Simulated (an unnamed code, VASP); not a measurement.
# Sr2Ti2Si6O6: results and run times by method

The system is an interface cell of composition Sr2Ti2Si6O6. A relaxation of the atoms and part of the cell at the r²SCAN level (16 atoms, 7×7×2 k mesh) needed 3.2 min in the unnamed code, on 8 threads of an Intel Xeon Platinum 8488C (Sapphire Rapids).

Cell: 16 atoms, edges of 3.868, 3.868 and 18.691 Å, angles of 90°. Single point with forces, stress and fields on a grid, run with VASP 6.6.1. Settings: plane waves to 520 eV with PAW (O, Si, Sr_sv, Ti_sv); a 7×7×2 k mesh; no spin polarisation; PBE. Result: no gap, largest force 0.098 eV/Å.

Another structure of this composition, at the start: 16 atoms, edges of 3.849, 3.849 and 17.969 Å, angles of 90°. Relaxation of the atoms and part of the cell, run with the unnamed code. Further output: populations and fields on a grid. Settings: plane waves to 500 eV with PAW; a 7×7×2 k mesh; no spin polarisation. r²SCAN took 3.2 min on 8 threads of an Intel Xeon Platinum 8488C (Sapphire Rapids). Result: no gap.

The r²SCAN run was launched with `dft run input.yaml --threads 8 --pin off --max-ram 20480MiB --backend cpu --events-out ev --progress --plain --runs-dir out`.

Each time is the wall time of a single run on a host shared with other jobs, which makes it rough. The times of the unnamed code are those of a development build of December 2026. Results belong to these settings; their convergence is not shown here.
